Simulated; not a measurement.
# How long does CCSD(T) take for B7Si?

B7Si has 8 atoms, and is taken here as neutral and with spin multiplicity 2. A run at the CCSD(T)/def2-SVP level (116 basis functions) took 26 s, on 4 threads of an Arm Neoverse V1, building on an earlier run.

Neighbour distances: B–Si 1.90 to 2.26 Å, B–B 1.56 to 1.83 Å. Single points, run with an electronic-structure code. Settings: unrestricted; no search from other starts. Hardware for each run: 4 threads of an Arm Neoverse V1.

| Method | Basis | Energy (hartree) | Correlation energy (hartree) | Dipole (D) | Wall time | Notes |
| --- | --- | --- | --- | --- | --- | --- |
| BLYP-D4 | def2-TZVP (254 functions) | −463.20573 | – | – | 7.0 s | started from an earlier run |
| PBE-D4 | def2-TZVP (254 functions) | −462.86683 | – | – | 6.0 s | started from an earlier run |
| r²SCAN-D4 | def2-TZVP (254 functions) | −463.13480 | – | – | 13 s | started from an earlier run |
| HF | cc-pVTZ-DK (244 functions) | −462.11463 | – | – | 15 s |  |
| BHLYP-D4 | def2-TZVP (254 functions) | −463.15205 | – | – | 21 s | started from an earlier run |
| PBE0-D4 | def2-TZVP (254 functions) | −462.90648 | – | 1.38 | 12 s | started from an earlier run; also forces |
| ωB97M-V | def2-TZVP (254 functions) | −463.16037 | – | – | 59 s | started from an earlier run |
| PBE-QIDH | def2-SVP (116 functions) | −462.43792 | – | – | 7.0 s | 12 frozen orbitals |
| MP2 | def2-TZVP (254 functions) | −462.21602 | −0.74932 | – | 9.5 s | 12 frozen orbitals; started from an earlier run |
| RPA@PBE | def2-TZVP (254 functions) | −462.66731 | −1.27371 | – | 10 s | 12 frozen orbitals; started from an earlier run |
| CCSD(T) | def2-SVP (116 functions) | −461.92008 | −0.73696 | – | 26 s | 12 frozen orbitals; started from an earlier run |

No ratio to PBE-D4/def2-TZVP is drawn for the higher levels, because of different settings or a start from an earlier run. ⟨S²⟩ of the unrestricted determinant reaches 1.26, against 0.75 for a pure spin state. The T1 diagnostic reaches 0.052, so coupled cluster is less dependable here than usual.

The CCSD(T)/def2-SVP run was launched with `dft run in.yaml --threads 4 --pin off --events-out ev --progress --plain --max-ram 4787MiB`.

Each time is the wall time of a single run on a host shared with other jobs, which makes it rough. The times of the program are those of a development build of December 2026. The results hold for the settings shown, and need not be converged.
